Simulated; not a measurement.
# What ωB97M-V and B3LYP cost for C10H10Cl2Hf

C10H10Cl2Hf (SMILES [Cl][Hf]12345678([Cl])([CH]9[CH]1[CH]2[CH]3[CH]94)[CH]1[CH]5[CH]6[CH]7[CH]18) has 23 atoms, and is taken here as neutral and with spin multiplicity 3, which need not be its ground state. A run at the B3LYP/def2-TZVP level (484 basis functions) finished in 25 s, on one NVIDIA H100 GPU and 11 threads of an AMD EPYC 7R13 (Zen 3). Every run below took under ten minutes.

Neighbour distances: Hf–Cl 2.41 Å, Hf–C 2.50 to 2.54 Å, C–C 1.40 to 1.42 Å, C–H 1.08 Å. Single points, computed with an electronic-structure code. Settings: core potential.
- B3LYP (def2-TZVP, 484 functions; restricted open-shell; also forces): 25 s on one NVIDIA H100 GPU and 11 threads of an AMD EPYC 7R13 (Zen 3); energy −1355.77714 hartree, dipole 5.09 D
- CAM-B3LYP-D3(BJ)-ATM (def2-SVP, 258 functions; unrestricted; scalar-relativistic; also forces): 76 s on 11 threads of an AMD EPYC 7R13 (Zen 3); energy −1357.39735 hartree, dipole 5.33 D
- ωB97M-V (def2-SVP, 258 functions; unrestricted): 4.9 min on 11 threads of an AMD EPYC 7R13 (Zen 3); energy −1354.71875 hartree

No ratio to B3LYP/def2-TZVP is drawn for CAM-B3LYP-D3(BJ)-ATM/def2-SVP or ωB97M-V/def2-SVP, since the runs differ in hardware and settings.

The B3LYP/def2-TZVP run was launched with `dft run in.yaml --threads 11 --pin off --events-out ev --progress --plain --max-ram 174080MiB --backend cuda --devices 0, --max-vram 75GiB`.

Each time is the wall time of a single run on a host shared with other jobs, which makes it rough. The times of the program are those of a development build of December 2026. Unless noted, its times include a search for a lower state from other starts. Results belong to these settings; their convergence is not shown here.
